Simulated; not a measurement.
# How long does PBE0 take for C5H2ClF3?

C5H2ClF3 (SMILES FC(F)(F)C#CC=CCl) has 11 atoms, and is taken here as neutral and with spin multiplicity 3, which need not be its ground state. A run at the PBE0/def2-SVPD level (212 basis functions) needed 9.9 s, on 4 threads of an Arm Neoverse V1. Every run below took under a minute.

Neighbour distances: C–Cl 1.71 Å, C–F 1.33 Å, C–C 1.21 to 1.47 Å, C–H 1.09 Å. Single point, run with an electronic-structure code. Settings: def2-SVPD (212 functions); unrestricted. PBE0 took 9.9 s on 4 threads of an Arm Neoverse V1. Result: energy −950.12338 hartree.

Another geometry was used too. Neighbour distances: C–Cl 1.70 Å, C–F 1.34 Å, C–C 1.20 to 1.45 Å, C–H 1.08 Å. Single point, computed with an electronic-structure code. Settings: def2-SVP (140 functions); unrestricted; no search from other starts. r²SCAN-D4 took 4.5 s on 4 threads of an Arm Neoverse V1. Result: energy −950.48574 hartree.

The PBE0/def2-SVPD run was launched with `dft run input.yaml --threads 4 --pin off --max-ram 7830MiB --events-out events.jsonl --progress --plain --runs-dir runs`.

Each time is the wall time of a single run on a host shared with other jobs, which makes it rough. The times of the program are those of a development build of December 2026. Unless noted, its times include a search for a lower state from other starts. Results belong to these settings; their convergence is not shown here.
